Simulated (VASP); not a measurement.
# How long does r²SCAN take for Rh2Pd2?

The system is a slab of composition Rh2Pd2. A run at the r²SCAN level (4 atoms, 7×7×1 k mesh) needed 4.2 min in VASP, with 1 MPI rank on an Intel Xeon.

Cell: 4 atoms, edges of 2.758, 2.758 and 25.743 Å, angles of 90°, 90° and 120°. Single point with forces, stress and fields on a grid, computed with VASP 6.6.1. Settings: plane waves to 440 eV with PAW (Pd, Rh_pv); a 7×7×1 k mesh; no spin polarisation. r²SCAN took 4.2 min with 1 MPI rank on an Intel Xeon. Result: no gap, largest force 0.270 eV/Å.

The time of r²SCAN includes a first step with PBE, which took 48 s.

Another structure of this composition: 4 atoms, edges of 2.758, 2.758 and 19.743 Å, angles of 90°, 90° and 120°. Single point with forces and stress, computed with VASP 6.6.1. Settings: plane waves to 400 eV with PAW (Pd, Rh_pv); a 7×7×1 k mesh; no spin polarisation. PBEsol took 90 s with 1 MPI rank on an AMD EPYC 7R43 (Zen 3). Result: no gap, largest force 0.787 eV/Å.

The forces show that the atoms are well away from equilibrium.

Each step of the r²SCAN run was launched with `mpirun -np 1 vasp_std > vasp.out`.

Each time is the wall time of a single run on a shared host, where other jobs can slow it. Results belong to these settings; their convergence is not shown here.
